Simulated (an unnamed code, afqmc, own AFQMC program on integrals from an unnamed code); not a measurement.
# PBE and AFQMC/CISD for GeSiH5OCl

GeSiH5OCl (SMILES [SiH3][O][GeH2][Cl]) has 9 atoms, and is taken here as neutral and with spin multiplicity 1.

Neighbour distances include: Ge–Cl 2.15 Å, Ge–O 1.76 Å, Si–O 1.64 Å, Ge–H 1.53 Å. Single points, computed with the unnamed code. Each run used 4 threads of an Arm Neoverse V2.

| Method | Basis | Energy (hartree) | Correlation energy (hartree) | HOMO–LUMO gap (eV) | Dipole (D) | Wall time | Notes |
| --- | --- | --- | --- | --- | --- | --- | --- |
| BLYP-D4 | def2-TZVPP (233 functions) | −2905.12588 | – | 6.11 | – | 2.3 s |  |
| revPBE-D4 | def2-TZVPP (233 functions) | −2904.76335 | – | 6.20 | – | 2.1 s |  |
| B97M-V | def2-TZVPP (233 functions) | −2904.48260 | – | 6.81 | – | 9.5 s |  |
| r²SCAN-D4 | def2-TZVPP (233 functions) | −2904.98186 | – | 6.84 | 1.52 | 5.5 s | also forces |
| BHLYP-D4 | def2-TZVPP (233 functions) | −2905.04198 | – | 10.75 | – | 3.8 s |  |
| HSE06-D4 | def2-TZVPP (233 functions) | −2904.45004 | – | 7.71 | – | 4.0 s |  |
| PBE0-D4 | def2-TZVPP (233 functions) | −2904.46796 | – | 8.49 | – | 3.5 s |  |
| B2PLYP | def2-TZVPP (233 functions) | −2904.41602 | – | – | – | 6.0 s | 20 frozen orbitals |
| MP2 | def2-QZVPP (436 functions) | −2902.93319 | −1.11601 | – | – | 22 s | 20 frozen orbitals |
| RPA@PBE | def2-TZVPP (233 functions) | −2903.00421 | −1.32947 | – | – | 4.6 s | 20 frozen orbitals |
| CCSD(T) | def2-TZVPP (233 functions) | −2902.62592 | −0.87731 | – | – | 2.3 min | 20 frozen orbitals |

With matching settings and hardware, B2PLYP/def2-TZVPP took about 2.7 times as long as BLYP-D4/def2-TZVPP, RPA@PBE/def2-TZVPP about 2.0 times and CCSD(T)/def2-TZVPP about 62 times. No ratio to BLYP-D4/def2-TZVPP is drawn for r²SCAN-D4/def2-TZVPP or MP2/def2-QZVPP, since the runs differ in settings.

Another geometry was used too. Neighbour distances include: Ge–Cl 2.16 Å, Ge–O 1.76 Å, Si–O 1.67 Å, Ge–H 1.53 Å. Single point, run with afqmc (an in-house AFQMC program). Settings: def2-TZVP (183 functions); 26 correlated electrons; integrals made beforehand. AFQMC/CISD (phaseless, with the CISD trial state; statistical error 0.59 millihartree) on one NVIDIA H100 GPU and 2 threads of an AMD EPYC 7R13 (Zen 3). Result: energy −2902.47784 hartree.

The geometry is the same as just above. Single points, computed with the unnamed code.

| Method | Basis | Energy (hartree) | Correlation energy (hartree) | Wall time | Hardware | Notes |
| --- | --- | --- | --- | --- | --- | --- |
| PBE | def2-TZVP (183 functions) | −2904.33315 | – | 7.0 s | 1 thread, AMD EPYC 7R13 (Zen 3) | unrestricted |
| HF | def2-TZVP (183 functions) | −2901.74659 | – | 2.4 s | 1 × NVIDIA H100 + 1 thread, AMD EPYC 7R13 (Zen 3) | unrestricted |
| CCSD(T) | def2-TZVPP (233 functions) | −2902.49270 | −0.74514 | 5.5 s | 1 × NVIDIA H100 + 1 thread, AMD EPYC 7R13 (Zen 3) | 25 frozen orbitals |

No ratio to PBE/def2-TZVP is drawn for CCSD(T)/def2-TZVPP, since the runs differ in hardware and settings.

The AFQMC/CISD/def2-TZVP run was launched with `afqmc ham --method phaseless --trial cisd --walkers 700 --populations 10 --least-time 60 --time-step 0.005 --steps-per-block 50 --equilibration-blocks 28 --max-blocks 4000 --target-error 0.0003 --factor-cut 1e-05 --seed 3381 --release-times 0.21,0.42,0.63,0.9 --release-step 0.03 --release-every 5 --taylor-order 6`.

Times are wall-clock times, each measured once on a shared host, where other jobs can slow it. Other jobs may have used the GPU too. The times of the unnamed code are those of a development build of December 2026. Unless noted, its times include a search for a lower state from other starts. Results belong to these settings; their convergence is not shown here.
